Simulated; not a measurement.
# What PBEsol and HSE06 cost for Cd32PTe31

The system is a supercell of composition Cd32PTe31 with a charge of +1 per cell. A run at the HSE06 level (64 atoms, 1×1×1 shifted k mesh) finished in 4.8 min, on one NVIDIA GB300 GPU and 8 threads of an Arm Neoverse V2. Every run below took under five minutes.

Cell: 64 atoms, edges of 12.979 Å, angles of 90°, 34.16 Å³ per atom. Single point with forces, populations and analysis of states, run with an electronic-structure code. Settings: plane waves to 420 eV with PAW; a 1×1×1 shifted k mesh; spin-polarised; symmetry off. HSE06 took 4.8 min on one NVIDIA GB300 GPU and 8 threads of an Arm Neoverse V2. Result: largest force 0.062 eV/Å.

At one k point in this cell, the results of HSE06 may be off.

Starting cell: 64 atoms, edges of 12.979 Å, angles of 90°, 34.16 Å³ per atom. Its atoms' positions may differ from those above. Relaxation of the atoms, computed with an electronic-structure code. Further output: populations. Settings: plane waves to 420 eV with PAW; a 1×1×1 shifted k mesh; spin-polarised; symmetry off. PBEsol took 22 s on one NVIDIA GB300 GPU and 8 threads of an Arm Neoverse V2. Result: gap 0.04 eV, net moment 1.42 μB.

The HSE06 run was launched with `dft run in.yaml --threads 8 --pin off --max-ram 118750MiB --runs-dir r --events-out ev --progress --plain --backend cuda --devices 0,`.

Times are wall-clock times, each measured once on a host shared with other jobs, which makes it rough. Other jobs may have used the GPU too. The times of the program are those of a development build of December 2026. With spin, its times can include a search for a lower state. Gaps lie between the cell's highest filled and lowest empty level on the k mesh. Results belong to these settings; their convergence is not shown here.
